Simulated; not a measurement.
# What PBE and RPA@PBE cost for NbS2

NbS2 has 3 atoms, and is taken here with a charge of −1 and with spin multiplicity 5, which need not be its ground state. A run at the RPA@PBE/def2-TZVPD level (132 basis functions) took 4.6 s, on 4 threads of an Arm Neoverse N1, building on an earlier run. Every run below took under a minute.

Neighbour distances: Nb–S 2.29 Å. Single points, run with an electronic-structure code. Settings: def2-TZVPD (132 functions); unrestricted; no search from other starts; core potential; started from an earlier run. Each run used 4 threads of an Arm Neoverse N1.

| Method | Energy (hartree) | Correlation energy (hartree) | Wall time | Notes |
| --- | --- | --- | --- | --- |
| PBE-D4 | −853.13473 | – | 3.2 s |  |
| revPBE-D4 | −853.36376 | – | 3.1 s |  |
| r²SCAN-D4 | −853.42674 | – | 9.0 s |  |
| HF | −851.54653 | – | 6.0 s |  |
| BHLYP-D4 | −853.32881 | – | 12 s |  |
| PBE0-D4 | −853.15442 | – | 10 s |  |
| ωB97M-V | −853.29140 | – | 47 s |  |
| MP2 | −852.17435 | −0.62780 | 3.5 s | 10 frozen orbitals |
| RPA@PBE | −852.52684 | −1.05742 | 4.6 s | 10 frozen orbitals |

No ratio to PBE-D4 is drawn for the higher levels, because of a start from an earlier run. The highest filled level lies above zero in at least one run, where the extra charge is then held only by the finite basis.

The RPA@PBE run was launched with `dft run in.yaml --threads 4 --pin off --events-out ev --progress --plain --max-ram 3916MiB`.

Each time is the wall time of a single run on a shared host, where other jobs can slow it. The program was a development build of December 2026, and later builds may differ in speed. The results hold for the settings shown, and need not be converged.
